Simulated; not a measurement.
# SiN2H4Cl at 2 levels of theory: results, times and hardware

SiN2H4Cl has 8 atoms, and is taken here with a charge of +1 and with spin multiplicity 1. A run at the B97/aug-cc-pVDZ level (136 basis functions) needed 21 s, on 4 threads of an Arm Neoverse V1. Every run below took under a minute.

Neighbour distances: Si–Cl 2.07 Å, Si–N 1.70 to 1.74 Å, Si–H 1.47 Å, N–H 1.01 to 1.02 Å. Single points, computed with an electronic-structure code. Settings: aug-cc-pVDZ (136 functions). Hardware for each run: 4 threads of an Arm Neoverse V1.

| Method | Energy (hartree) | Wall time | Notes |
| --- | --- | --- | --- |
| PBE | −860.81140 | 8.5 s | also forces |
| B97 | −861.15028 | 21 s | unrestricted |

No ratio is drawn from the two times, since the runs differ in settings. ⟨S²⟩ of the unrestricted determinant reaches 0.87, against 0.00 for a pure spin state.

The B97 run was launched with `dft run in.yaml --threads 4 --pin off --events-out ev --progress --plain --max-ram 10444MiB`.

Each time is the wall time of a single run on a shared host, where other jobs can slow it. The times of the program are those of a development build of December 2026. Unless noted, its times include a search for a lower state from other starts. The results hold for the settings shown, and need not be converged.
